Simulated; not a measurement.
# CH6SSi at 2 levels of theory: results, times and hardware

CH6SSi (SMILES C[SiH2]S) has 9 atoms, and is taken here as neutral and with spin multiplicity 3, which need not be its ground state. A run at the PBE0/def2-TZVPD level (180 basis functions) needed 14 s, on 1 thread of an Intel Xeon 6975P-C (Granite Rapids).

Neighbour distances include: Si–S 2.18 Å, Si–C 1.89 Å, S–H 1.36 Å, Si–H 1.50 Å. Single point, computed with an electronic-structure code. Settings: def2-TZVPD (180 functions); unrestricted. PBE0 took 14 s on 1 thread of an Intel Xeon 6975P-C (Granite Rapids). Result: energy −728.96076 hartree.

Another geometry was used too. Neighbour distances include: Si–S 2.16 Å, Si–C 1.89 Å, S–H 1.32 Å, Si–H 1.46 Å. Single point, computed with an electronic-structure code. Settings: def2-SVP (80 functions); unrestricted; no search from other starts. r²SCAN-D4 took 2.1 s on 1 thread of an Intel Xeon 6975P-C (Granite Rapids). Result: energy −728.88211 hartree.

The PBE0/def2-TZVPD run was launched with `dft run input.yaml --threads 1 --pin off --max-ram 2610MiB --events-out events.jsonl --progress --plain --runs-dir runs`.

Each time is the wall time of a single run on a shared host, where other jobs can slow it. The program was a development build of December 2026, and later builds may differ in speed. Unless noted, its times include a search for a lower state from other starts. The results hold for the settings shown, and need not be converged.
